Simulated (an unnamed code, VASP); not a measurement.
# NaInH4 at 2 levels of theory: results, times and hardware

The system is a crystal of composition NaInH4. A relaxation of cell and atoms at the r²SCAN+rVV10 level (6 atoms, 6×6×4 k mesh) needed 17 min in VASP, with 1 MPI rank on an AMD EPYC (Zen 5).

Starting cell: 6 atoms, space group P4/mmm, edges of 3.761, 3.761 and 6.170 Å, angles of 90°, 14.54 Å³ per atom. Relaxation of cell and atoms, run with VASP 6.6.1. Settings: plane waves to 550 eV with PAW (H, In_d, Na_pv); a 6×6×4 k mesh; no spin polarisation. r²SCAN+rVV10 took 17 min with 1 MPI rank on an AMD EPYC (Zen 5). Result: relaxed volume 14.44 Å³/atom, gap 0.77 eV.

The time of r²SCAN+rVV10 includes a first relaxation with PBE, which took 2.7 min.

Starting cell: 12 atoms, space group P1, edges of 7.504, 3.746 and 6.123 Å, angles of 90.2°, 89.6° and 89.1°, 14.34 Å³ per atom. Relaxation of cell and atoms, run with the unnamed code. Settings: plane waves to 420 eV with PAW; a 2×6×4 k mesh; no spin polarisation; PBEsol on one NVIDIA H100 GPU and 2 threads of an AMD EPYC 7R13 (Zen 3). Result: relaxed volume 12.52 Å³/atom, gap 0.92 eV.

Each step of the r²SCAN+rVV10 run was launched with `mpirun -np 1 vasp_std > vasp.out`.

Times are wall-clock times, each measured once on a shared host, where other jobs can slow it. The unnamed code was a development build of December 2026. Gaps are read on the k mesh, which can miss the band edges. Results belong to these settings; their convergence is not shown here.
